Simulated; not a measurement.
# What PBE and CCSD(T) cost for C3H5O

C3H5O has 9 atoms, and is taken here with a charge of +1 and with spin multiplicity 1. A run at the CCSD(T)/def2-TZVPP level (194 basis functions) finished in 69 s, on 2 threads of an Arm Neoverse V1. Every run below took under five minutes.

Neighbour distances: C–O 1.33 to 1.53 Å, C–C 1.49 Å, C–H 1.08 to 1.11 Å. Single points, run with an electronic-structure code. Settings: def2-TZVPP (194 functions). Hardware for each run: 2 threads of an Arm Neoverse V1.
- PBE-D4: 2.1 s; energy −191.88844 hartree
- r²SCAN-D4: 4.0 s; energy −192.00789 hartree
- B3LYP-D4: 3.0 s; energy −192.13204 hartree
- PBE0-D4: 2.8 s; energy −191.89592 hartree, HOMO–LUMO gap 4.94 eV
- ωB97M-V: 8.5 s; energy −192.04172 hartree
- CCSD(T) (4 frozen orbitals): 69 s; energy −191.73229 hartree, correlation energy −0.74640 hartree

With matching settings and hardware, r²SCAN-D4 took about 1.9 times as long as PBE-D4, ωB97M-V about 4.0 times and CCSD(T) about 32 times.

The CCSD(T) run was launched with `dft run in.yaml --threads 2 --pin off --events-out ev --progress --plain --max-ram 4352MiB`.

Each time is the wall time of a single run on a shared host, where other jobs can slow it. The times of the program are those of a development build of December 2026. Unless noted, its times include a search for a lower state from other starts. The results hold for the settings shown, and need not be converged.
